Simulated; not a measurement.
# How long does CCSDT(Q) take for ZrH2O?

ZrH2O has 4 atoms, and is taken here with a charge of +1 and with spin multiplicity 6, which need not be its ground state. A run at the CCSDT(Q)/def2-SVP level (55 basis functions) finished in 2.5 min, on 1 thread of an Arm Neoverse V1. Every run below took under five minutes.

Neighbour distances: Zr–O 2.32 Å, O–H 0.96 Å. Single points, run with an electronic-structure code. Settings: def2-SVP (55 functions); unrestricted; core potential. Each run used 1 thread of an Arm Neoverse V1.

| Method | Energy (hartree) | Correlation energy (hartree) | Wall time | Notes |
| --- | --- | --- | --- | --- |
| BLYP | −122.72441 | – | 37 s |  |
| PBE | −122.69958 | – | 24 s |  |
| r²SCAN | −122.76442 | – | 67 s | also forces |
| HF | −121.96926 | – | 4.5 s |  |
| B3LYP | −122.78715 | – | 29 s |  |
| PBE0 | −122.68614 | – | 15 s | also forces |
| ωB97M-V | −122.64802 | – | 76 s | also forces |
| B2PLYP | −122.54090 | – | 13 s | 5 frozen orbitals |
| MP2 | −122.14831 | −0.17905 | 7.5 s | 5 frozen orbitals; also forces |
| RPA@PBE | −122.30502 | −0.35663 | 33 s | 5 frozen orbitals |
| CCSD(T) | −122.17439 | −0.20513 | 64 s | 5 frozen orbitals; also forces |
| CCSDT(Q) | −122.17521 | −0.20595 | 2.5 min | 5 frozen orbitals |

No ratio to PBE is drawn for the higher levels, because of different settings or searches for a lower state. CCSDT(Q) lies 0.82 millihartree below CCSD(T).

The CCSDT(Q) run was launched with `dft run in.yaml --threads 1 --pin off --events-out ev --progress --plain --max-ram 2393MiB`.

Times are wall-clock times, each measured once on a shared host, where other jobs can slow it. The program was a development build of December 2026, and later builds may differ in speed. Unless noted, its times include a search for a lower state from other starts. Results belong to these settings; their convergence is not shown here.
